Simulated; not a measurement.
C3H8GeO: results and run times by method

C3H8GeO (SMILES O=CC[CH2][GeH3]) has 13 atoms, and is taken here as neutral and with spin multiplicity 1. A run at the CCSD(T)/def2-SVP level (128 basis functions) finished in 18 s, on 2 threads of an Intel Xeon. Every run below took under a minute.

Neighbour distances include: Ge–C 1.99 Å, C–O 1.21 Å, C–C 1.51 to 1.53 Å, Ge–H 1.54 to 1.55 Å. Single points, run with an electronic-structure code. Hardware for each run: 2 threads of an Intel Xeon.

Method   Basis                       Energy (hartree)  Correlation energy (hartree)  Wall time  Notes
MP2      def2-TZVPP (284 functions)  −2269.54944       −1.00097                      14 s       13 frozen orbitals
CCSD(T)  def2-SVP (128 functions)    −2268.97195       −0.90721                      18 s       13 frozen orbitals

No ratio is drawn from the two times, since the runs differ in settings.

Another geometry was used too. Neighbour distances include: Ge–C 1.99 Å, C–O 1.20 Å, C–C 1.49 to 1.52 Å, Ge–H 1.49 to 1.51 Å. Single point, computed with an electronic-structure code. Settings: def2-SVP (128 functions); no search from other starts. r²SCAN-D4 took 1.7 s on 2 threads of an Intel Xeon. Result: energy −2270.81185 hartree.

The CCSD(T)/def2-SVP run was launched with:
    dft run input.yaml --threads 2 --pin off --max-ram 4350MiB --events-out events.jsonl --progress --plain --runs-dir runs

Times are wall-clock times, each measured once on a host shared with other jobs, which makes it rough. The times of the program are those of a development build of December 2026. Unless noted, its times include a search for a lower state from other starts. Results belong to these settings; their convergence is not shown here.
